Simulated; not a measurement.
# How long does CCSD(T) take for C4?

C4 has 4 atoms, and is taken here with a charge of −1 and with spin multiplicity 2. A run at the CCSD(T)/def2-TZVPPD level (148 basis functions) took 13 s, on 4 threads of an Arm Neoverse V1, building on an earlier run. Every run below took under a minute.

Neighbour distances: C–C 1.46 Å. Single points, run with an electronic-structure code. Settings: unrestricted; no search from other starts; started from an earlier run. Each run used 4 threads of an Arm Neoverse V1.

| Method | Basis | Energy (hartree) | Correlation energy (hartree) | Wall time | Notes |
| --- | --- | --- | --- | --- | --- |
| PBE-D4 | def2-TZVPD (148 functions) | −152.03751 | – | 1.1 s | also forces |
| r²SCAN-D4 | def2-TZVPD (148 functions) | −152.13852 | – | 2.3 s |  |
| HF | def2-TZVPD (148 functions) | −151.26286 | – | 1.2 s |  |
| CAM-B3LYP-D4 | def2-TZVPD (148 functions) | −152.13118 | – | 1.6 s |  |
| PBE0-D4 | def2-TZVPD (148 functions) | −152.03654 | – | 1.2 s |  |
| CCSD(T) | def2-TZVPPD (148 functions) | −151.88250 | −0.61963 | 13 s | 4 frozen orbitals |

No ratio to PBE-D4/def2-TZVPD is drawn for the higher levels, since the runs differ in settings. The highest filled level lies above zero in at least one run, where the extra charge is then held only by the finite basis.

The CCSD(T)/def2-TZVPPD run was launched with `dft run in.yaml --threads 4 --pin off --events-out ev --progress --plain --max-ram 3916MiB`.

Each time is the wall time of a single run on a shared host, where other jobs can slow it. The times of the program are those of a development build of December 2026. The results hold for the settings shown, and need not be converged.
